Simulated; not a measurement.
# What PBE and HSE06 cost for W23CuSe48

The system is a supercell of composition W23CuSe48 with a charge of −3 per cell. A run at the HSE06 level (72 atoms, 1×1×1 shifted k mesh) took 91 s, on one NVIDIA H100 GPU and 4 threads of an AMD EPYC 7R13 (Zen 3), building on an earlier run. Every run below took under five minutes.

Cell: 72 atoms, edges of 11.258, 11.258 and 12.826 Å, angles of 90°, 90° and 120°, 19.55 Å³ per atom. Single points with forces, computed with an electronic-structure code. Settings: no spin polarisation. Each run used one NVIDIA H100 GPU and 4 threads of an AMD EPYC 7R13 (Zen 3).

| Method | Basis | k mesh | Gap (eV) | Largest force (eV/Å) | Wall time | Notes |
| --- | --- | --- | --- | --- | --- | --- |
| PBE | PAW (an earlier set), 420 eV | 2×2×2 shifted | 0.04 | 0.174 | 27 s | started from an earlier run; also populations and analysis of states |
| r²SCAN | PAW (an earlier set), 500 eV | 2×2×2 shifted | 0.07 | 0.421 | 21 s |  |
| HSE06 | PAW (an earlier set), 420 eV | 1×1×1 shifted | 0.59 | 0.598 | 91 s | started from an earlier run; also populations and analysis of states |

No ratio to PBE is drawn for r²SCAN or HSE06, since the runs differ in settings.

Times are wall-clock times, each measured once on a shared host, where other jobs can slow it. Other jobs may have used the GPU too. The times of the program are those of a development build of December 2026. Gaps lie between the cell's highest filled and lowest empty level on the k mesh. The results hold for the settings shown, and need not be converged.
